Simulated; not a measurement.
# Timings for Nb3H3Se9: PBE, PBE-QIDH and more

Nb3H3Se9 has 15 atoms, and is taken here with a charge of +1 and with spin multiplicity 2. A run at the PBE-QIDH/def2-TZVP level (570 basis functions) took 28 s, on one NVIDIA H100 GPU and 2 threads of an AMD EPYC 7R13 (Zen 3), building on an earlier run. Every run below took under a minute.

Neighbour distances: Nb–Nb 2.87 to 3.34 Å, Nb–Se 2.46 to 2.82 Å, Se–Se 2.44 Å, Se–H 1.49 to 1.50 Å. Single points, run with an electronic-structure code. Settings: def2-TZVP (570 functions); unrestricted; no search from other starts; density fitting; core potential. Each run used one NVIDIA H100 GPU and 2 threads of an AMD EPYC 7R13 (Zen 3).

| Method | Energy (hartree) | Wall time | Notes |
| --- | --- | --- | --- |
| BLYP-D4 | −21787.42637 | 17 s | started from an earlier run |
| PBE-D4 | −21784.00514 | 20 s | started from an earlier run |
| r²SCAN-D4 | −21787.11790 | 18 s | started from an earlier run |
| PBE0-D4 | −21784.52567 | 24 s |  |
| r²SCAN0-D4 | −21786.86183 | 19 s | started from an earlier run |
| PBE-QIDH | −21781.42752 | 28 s | 81 frozen orbitals; started from an earlier run |

No ratio to PBE-D4 is drawn for the higher levels, because of different settings or a start from an earlier run. A busy host probably lengthened the run of BLYP-D4.

The PBE-QIDH run was launched with `dft run in.yaml --threads 2 --pin off --events-out ev --progress --plain --max-ram 32768MiB --backend cuda --devices 0, --max-vram 18GiB`.

Times are wall-clock times, each measured once on a host shared with other jobs, which makes it rough. Other jobs may have used the GPU too. The program was a development build of December 2026, and later builds may differ in speed. Results belong to these settings; their convergence is not shown here.
